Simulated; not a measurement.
# Timings for C2H7MoN2O: PBE, CCSD(T) and more

C2H7MoN2O has 13 atoms, and is taken here as neutral and with spin multiplicity 2. A run at the CCSD(T)/def2-TZVPP level (309 basis functions) took 2.5 min, on one NVIDIA H100 GPU and 2 threads of an AMD EPYC 7R13 (Zen 3). Every run below took under five minutes.

Neighbour distances include: Mo–O 1.90 Å, Mo–N 1.73 to 1.74 Å, C–N 1.42 Å, O–H 0.96 Å. Single points, computed with an electronic-structure code. Settings: unrestricted; core potential.

| Method | Basis | Energy (hartree) | Correlation energy (hartree) | Wall time | Hardware | Notes |
| --- | --- | --- | --- | --- | --- | --- |
| PBE | def2-TZVP (237 functions) | −333.24342 | – | 3.4 s | 1 × NVIDIA H100 + 1 thread, AMD EPYC 7R13 (Zen 3) |  |
| r²SCAN | def2-TZVP (237 functions) | −333.41353 | – | 4.5 s | 1 × NVIDIA H100 + 1 thread, AMD EPYC 7R13 (Zen 3) |  |
| B3LYP | def2-TZVP (237 functions) | −333.54223 | – | 3.3 s | 1 × NVIDIA H100 + 1 thread, AMD EPYC 7R13 (Zen 3) |  |
| PBE0 | def2-TZVP (237 functions) | −333.18972 | – | 6.0 s | 1 × NVIDIA H100 + 1 thread, AMD EPYC 7R13 (Zen 3) |  |
| ωB97M-V | def2-TZVP (237 functions) | −333.29374 | – | 7.0 s | 1 × NVIDIA H100 + 1 thread, AMD EPYC 7R13 (Zen 3) |  |
| B2PLYP | def2-TZVP (237 functions) | −333.12637 | – | 6.5 s | 1 × NVIDIA H100 + 1 thread, AMD EPYC 7R13 (Zen 3) | 9 frozen orbitals |
| MP2 | def2-QZVPP (576 functions) | −332.51783 | −1.28319 | 69 s | 1 × NVIDIA H100 + 2 threads, AMD EPYC 7R13 (Zen 3) | 9 frozen orbitals |
| CCSD(T) | def2-TZVPP (309 functions) | −332.53824 | −1.31999 | 2.5 min | 1 × NVIDIA H100 + 2 threads, AMD EPYC 7R13 (Zen 3) | 9 frozen orbitals |

No ratio to PBE/def2-TZVP is drawn for the higher levels, because of different hardware or settings or searches for a lower state. ⟨S²⟩ of the unrestricted determinant reaches 1.62, against 0.75 for a pure spin state. The T1 diagnostic reaches 0.060, so coupled cluster is less dependable here than usual.

The CCSD(T)/def2-TZVPP run was launched with `dft run in.yaml --threads 2 --pin off --events-out ev --progress --plain --max-ram 34560MiB --backend cuda --devices 0, --max-vram 37GiB`.

Times are wall-clock times, each measured once on a shared host, where other jobs can slow it. Other jobs may have used the GPU too. The times of the program are those of a development build of December 2026. Unless noted, its times include a search for a lower state from other starts. Results belong to these settings; their convergence is not shown here.
